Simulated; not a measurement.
What HF and r²SCAN cost for C4H9BF2O

C4H9BF2O (SMILES CC1C[OH+][B-](F)(F)C1) has 17 atoms, and is taken here as neutral and with spin multiplicity 1. A run at the r²SCAN-D4/def2-SVP level (157 basis functions) needed 2.2 s, on 4 threads of an Arm Neoverse V1.

Neighbour distances include: C–O 1.43 Å, B–F 1.34 to 1.36 Å, B–O 1.82 Å, C–C 1.52 to 1.54 Å. Single points, run with an electronic-structure code. Hardware for each run: 4 threads of an Arm Neoverse V1.

Method     Basis                     Energy (hartree)  Wall time  Notes
r²SCAN-D4  def2-SVP (157 functions)  −457.16495        2.2 s      no search from other starts
HF         STO-3G (49 functions)     −449.31717        0.24 s

No ratio is drawn from the two times, since the runs differ in settings.

The r²SCAN-D4/def2-SVP run was launched with:
    dft run input.yaml --threads 4 --pin off --max-ram 7830MiB --events-out events.jsonl --progress --plain --runs-dir runs

Each time is the wall time of a single run on a shared host, where other jobs can slow it. The times of the program are those of a development build of December 2026. Unless noted, its times include a search for a lower state from other starts. Results belong to these settings; their convergence is not shown here.
